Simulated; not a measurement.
# The cost of calculations on Ga96CN95

The system is a supercell of composition Ga96CN95 with a charge of −1 per cell. A run at the HSE06 level (192 atoms, 1×1×1 shifted k mesh) needed 5.1 min, on one NVIDIA GB300 GPU and 8 threads of an Arm Neoverse V2. Every run below took under ten minutes.

Cell: 192 atoms, edges of 12.731, 16.538 and 10.371 Å, angles of 90°, 11.37 Å³ per atom. Single point with forces, populations and analysis of states, run with an electronic-structure code. Settings: plane waves to 420 eV with PAW; a 1×1×1 shifted k mesh; no spin polarisation; symmetry off. HSE06 took 5.1 min on one NVIDIA GB300 GPU and 8 threads of an Arm Neoverse V2. Result: gap 3.67 eV, largest force 0.053 eV/Å.

Another structure of this composition, at the start: 192 atoms, edges of 12.874, 12.874 and 15.731 Å, angles of 90°, 90° and 120°, 11.76 Å³ per atom. Relaxation of the atoms, computed with an electronic-structure code. Settings: plane waves to 420 eV with PAW (an earlier set); a 1×1×1 k mesh; no spin polarisation. PBE took 17 s on one NVIDIA H100 GPU and 4 threads of an AMD EPYC 7R13 (Zen 3). Result: gap 1.44 eV.

The HSE06 run was launched with `dft run in.yaml --threads 8 --pin off --max-ram 118750MiB --runs-dir r --events-out ev --progress --plain --backend cuda --devices 0,`.

Times are wall-clock times, each measured once on a shared host, where other jobs can slow it. Other jobs may have used the GPU too. The program was a development build of December 2026, and later builds may differ in speed. Gaps lie between the cell's highest filled and lowest empty level on the k mesh. The results hold for the settings shown, and need not be converged.
